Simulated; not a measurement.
# TcHO4: results and run times by method

TcHO4 has 6 atoms, and is taken here with a charge of +1 and with spin multiplicity 2. A run at the PBE0-D4/def2-TZVP level (170 basis functions) needed 7.5 s, on 4 threads of an Arm Neoverse V2, building on an earlier run. Every run below took under a minute.

Neighbour distances: Tc–O 1.66 to 1.84 Å, O–H 0.97 Å. Single points, run with an electronic-structure code. Settings: def2-TZVP (170 functions); unrestricted; no search from other starts; core potential; started from an earlier run. Each run used 4 threads of an Arm Neoverse V2.
- PBE-D4: 6.5 s; energy −381.89147 hartree
- r²SCAN-D4: 16 s; energy −382.03451 hartree
- PBE0-D4: 7.5 s; energy −381.75863 hartree

No ratio to PBE-D4 is drawn for r²SCAN-D4 or PBE0-D4, because of a start from an earlier run.

The PBE0-D4 run was launched with `dft run in.yaml --threads 4 --pin off --events-out ev --progress --plain --max-ram 3916MiB`.

Each time is the wall time of a single run on a shared host, where other jobs can slow it. The program was a development build of December 2026, and later builds may differ in speed. Results belong to these settings; their convergence is not shown here.
